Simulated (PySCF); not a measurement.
# The cost of calculations on C5H8N2

C5H8N2 (SMILES C[C]1C=C(C)[NH+]=N1) has 15 atoms, and is taken here with a charge of +1 and with spin multiplicity 2. A run at the ωB97X-D3(BJ)/ma-def2-TZVP level (293 basis functions) took 56 s in PySCF, on 1 thread of an Intel Xeon. Every run below took under five minutes.

Neighbour distances include: N–N 1.29 Å, C–N 1.39 to 1.41 Å, C–C 1.38 to 1.47 Å, N–H 1.02 Å. Single points, computed with PySCF 2.14.0 (with in-house routines). Settings: unrestricted; density fitting. Each run used 1 thread of an Intel Xeon.
- r²SCAN-D3(BJ) (pcseg-2, 322 functions): 2.5 min; energy −304.47607 hartree
- ωB97X-D3(BJ) (ma-def2-TZVP, 293 functions; continuum solvent, acetonitrile): 56 s; energy −304.86731 hartree

No cost ratio is given, since the runs differ in settings.

Each time is the wall time of a single run on a host shared with other jobs, which makes it rough. The results hold for the settings shown, and need not be converged.
